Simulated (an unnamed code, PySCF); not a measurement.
# How long does RPA@PBE take for C8H8O?

C8H8O has 17 atoms, and is taken here with a charge of +1 and with spin multiplicity 2. A run at the RPA@PBE/def2-SVP level (166 basis functions) needed 5.1 s in the unnamed code, on 8 threads of an Arm Neoverse V2.

Neighbour distances: C–O 1.31 Å, C–C 1.37 to 1.44 Å, O–H 0.97 Å, C–H 1.09 to 1.10 Å. Single points, run with the unnamed code. Settings: def2-SVP (166 functions); unrestricted. Each run used 8 threads of an Arm Neoverse V2.

| Method | Energy (hartree) | Correlation energy (hartree) | Wall time | Notes |
| --- | --- | --- | --- | --- |
| PBE | −383.83833 | – | 2.4 s |  |
| SVWN5 | −380.93416 | – | 1.3 s |  |
| r²SCAN | −384.09167 | – | 5.1 s |  |
| HF | −381.92177 | – | 6.6 s |  |
| B3LYP | −384.31740 | – | 3.3 s |  |
| PBE0-D4 | −383.87910 | – | 3.3 s |  |
| ωB97M-V | −384.14855 | – | 11 s |  |
| B2PLYP | −383.90112 | – | 4.8 s | 9 frozen orbitals |
| MP2 | −383.08761 | −1.16584 | 4.5 s | 9 frozen orbitals |
| RPA@PBE | −383.73455 | −1.89547 | 5.1 s | 9 frozen orbitals |

No ratio to PBE is drawn for the higher levels, because of searches for a lower state. ⟨S²⟩ of the unrestricted determinant reaches 1.04, against 0.75 for a pure spin state.

Another geometry was used too. Neighbour distances: C–O 1.35 Å, C–C 1.33 to 1.46 Å, O–H 0.96 Å, C–H 1.08 to 1.09 Å. Single points, run with PySCF 2.14.0. Settings: def2-SVP (166 functions); unrestricted. Each one ran with 1 thread of an Arm Neoverse V1.

| Method | Energy (hartree) |
| --- | --- |
| revPBE | −384.20638 |
| TPSS | −384.38282 |
| PBE0 | −383.85681 |

The RPA@PBE run was launched with `dft run job.yaml --threads 8 --pin off --max-ram 17400MiB --events-out events.jsonl --progress --plain --runs-dir runs`.

Times are wall-clock times, each measured once on a host shared with other jobs, which makes it rough. The unnamed code was a development build of December 2026, and later builds may differ in speed. Unless noted, its times include a search for a lower state from other starts. Results belong to these settings; their convergence is not shown here.
